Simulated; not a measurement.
# The cost of calculations on C2H6O2Si2

C2H6O2Si2 has 12 atoms, and is taken here as neutral and with spin multiplicity 1. A run at the CCSD(T)/def2-TZVPP level (292 basis functions) finished in 5.3 min, on 4 threads of an Arm Neoverse V1.

Neighbour distances include: Si–Si 2.33 Å, Si–O 1.63 to 1.72 Å, Si–C 1.83 to 2.14 Å, C–O 1.38 Å. Single points, run with an electronic-structure code. Each run used 4 threads of an Arm Neoverse V1.

| Method | Basis | Energy (hartree) | Correlation energy (hartree) | HOMO–LUMO gap (eV) | Dipole (D) | Wall time | Notes |
| --- | --- | --- | --- | --- | --- | --- | --- |
| PBE-D4 | def2-TZVPP (292 functions) | −808.86068 | – | 4.31 | 1.52 | 3.4 s | also forces |
| r²SCAN-D4 | def2-TZVPP (292 functions) | −809.24384 | – | 4.78 | 1.58 | 6.5 s | also forces |
| PBE0-D4 | def2-TZVPP (292 functions) | −808.92214 | – | 6.47 | – | 4.4 s |  |
| ωB97M-V | def2-TZVPP (292 functions) | −809.29306 | – | 10.62 | 1.66 | 16 s | also forces |
| ωB97X-V | def2-TZVPP (292 functions) | −809.24776 | – | 10.92 | – | 11 s |  |
| B2PLYP | def2-TZVPP (292 functions) | −809.00480 | – | – | – | 9.0 s | 14 frozen orbitals |
| MP2 | def2-QZVPP (548 functions) | −808.11154 | −1.10056 | – | – | 32 s | 14 frozen orbitals |
| CCSD(T) | def2-TZVPP (292 functions) | −808.09183 | −1.10955 | – | – | 5.3 min | 14 frozen orbitals |

With matching settings and hardware, r²SCAN-D4/def2-TZVPP took about 1.9 times as long as PBE-D4/def2-TZVPP, and ωB97M-V/def2-TZVPP about 4.5 times. No ratio to PBE-D4/def2-TZVPP is drawn for the other higher levels, since the runs differ in settings.

The CCSD(T)/def2-TZVPP run was launched with `dft run in.yaml --threads 4 --pin off --events-out ev --progress --plain --max-ram 10444MiB`.

Each time is the wall time of a single run on a shared host, where other jobs can slow it. The program was a development build of December 2026, and later builds may differ in speed. Unless noted, its times include a search for a lower state from other starts. The results hold for the settings shown, and need not be converged.
